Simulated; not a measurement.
What PBEsol and HSE06 cost for AgCu3O2

The system is a periodic cell of composition AgCu3O2. A run at the HSE06 level (48 atoms, 1×1×1 shifted k mesh) took 31 s, on one NVIDIA GB300 GPU and 8 threads of an Arm Neoverse V2. Every run below took under a minute.

Cell: 48 atoms, space group P1, edges of 8.691 Å, angles of 90°, 13.68 Å³ per atom. Single point with forces, populations and analysis of states, computed with an electronic-structure code. Settings: plane waves to 420 eV with PAW; a 1×1×1 shifted k mesh; no spin polarisation; symmetry off. HSE06 took 31 s on one NVIDIA GB300 GPU and 8 threads of an Arm Neoverse V2. Result: gap 2.34 eV, largest force 0.113 eV/Å.

At one k point in this cell, the results of HSE06 may be off.

Starting cell: 48 atoms, space group P1, edges of 8.687 Å, angles of 90°, 13.66 Å³ per atom. Relaxation of the atoms and part of the cell, computed with an electronic-structure code. Further output: populations. Settings: plane waves to 420 eV with PAW; a 1×1×1 shifted k mesh; no spin polarisation; symmetry off. PBEsol took 14 s on one NVIDIA GB300 GPU and 8 threads of an Arm Neoverse V2. Result: relaxed volume 13.68 Å³/atom, gap 0.89 eV.

The HSE06 run was launched with:
    dft run in.yaml --threads 8 --pin off --max-ram 118750MiB --runs-dir r --events-out ev --progress --plain --backend cuda --devices 0,

Each time is the wall time of a single run on a shared host, where other jobs can slow it. Other jobs may have used the GPU too. The program was a development build of December 2026, and later builds may differ in speed. Gaps are read on the k mesh, which can miss the band edges. The 1×1×1 mesh is coarse, and a denser one would cost more. The results hold for the settings shown, and need not be converged.
